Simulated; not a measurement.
CH4AlFSi: results and run times by method

CH4AlFSi (SMILES C=[SiH][AlH][F]) has 8 atoms, and is taken here as neutral and with spin multiplicity 1. A run at the CCSD(T)/def2-TZVPP level (202 basis functions) finished in 42 s, on 2 threads of an AMD EPYC 7B13 (Zen 3). Every run below took under a minute.

Neighbour distances include: Al–Si 2.41 Å, Al–F 1.65 Å, Si–C 1.72 Å, Si–H 1.49 Å. Single points, computed with an electronic-structure code. Settings: def2-TZVPP (202 functions). Each run used 2 threads of an AMD EPYC 7B13 (Zen 3).

Method     Energy (hartree)  Correlation energy (hartree)  HOMO–LUMO gap (eV)  Wall time  Notes
PBE-D4     −671.94248        –                             –                   1.9 s
r²SCAN-D4  −672.25626        –                             –                   3.5 s
B3LYP-D4   −672.43461        –                             –                   2.4 s
PBE0-D4    −671.99468        –                             4.43                2.8 s
ωB97M-V    −672.28556        –                             –                   7.0 s
CCSD(T)    −671.25557        −0.67262                      –                   42 s       12 frozen orbitals

At the same numerical settings on the same kind of machine, r²SCAN-D4 took about 1.9 times as long as PBE-D4, ωB97M-V about 3.8 times and CCSD(T) about 22 times.

The CCSD(T) run was launched with:
    dft run in.yaml --threads 2 --pin off --events-out ev --progress --plain --max-ram 4352MiB

Times are wall-clock times, each measured once on a shared host, where other jobs can slow it. The program was a development build of December 2026, and later builds may differ in speed. Unless noted, its times include a search for a lower state from other starts. The results hold for the settings shown, and need not be converged.
